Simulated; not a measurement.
# C5H11BS at 2 levels of theory: results, times and hardware

C5H11BS (SMILES [BH2-]1C2CCCC[S+]12) has 18 atoms, and is taken here as neutral and with spin multiplicity 1. A run at the r²SCAN-D4/def2-SVP level (157 basis functions) finished in 2.3 s, on 4 threads of an Arm Neoverse V1.

Neighbour distances include: C–S 1.83 to 1.85 Å, B–S 1.99 Å, C–C 1.51 to 1.54 Å, B–C 1.57 Å. Single points, run with an electronic-structure code. Hardware for each run: 4 threads of an Arm Neoverse V1.

| Method | Basis | Energy (hartree) | Wall time | Notes |
| --- | --- | --- | --- | --- |
| r²SCAN-D4 | def2-SVP (157 functions) | −619.73396 | 2.3 s | no search from other starts |
| HF | STO-3G (50 functions) | −611.02400 | 0.24 s |  |

No cost ratio is given, since the runs differ in settings.

The r²SCAN-D4/def2-SVP run was launched with `dft run input.yaml --threads 4 --pin off --max-ram 7830MiB --events-out events.jsonl --progress --plain --runs-dir runs`.

Times are wall-clock times, each measured once on a host shared with other jobs, which makes it rough. The program was a development build of December 2026, and later builds may differ in speed. Unless noted, its times include a search for a lower state from other starts. The results hold for the settings shown, and need not be converged.
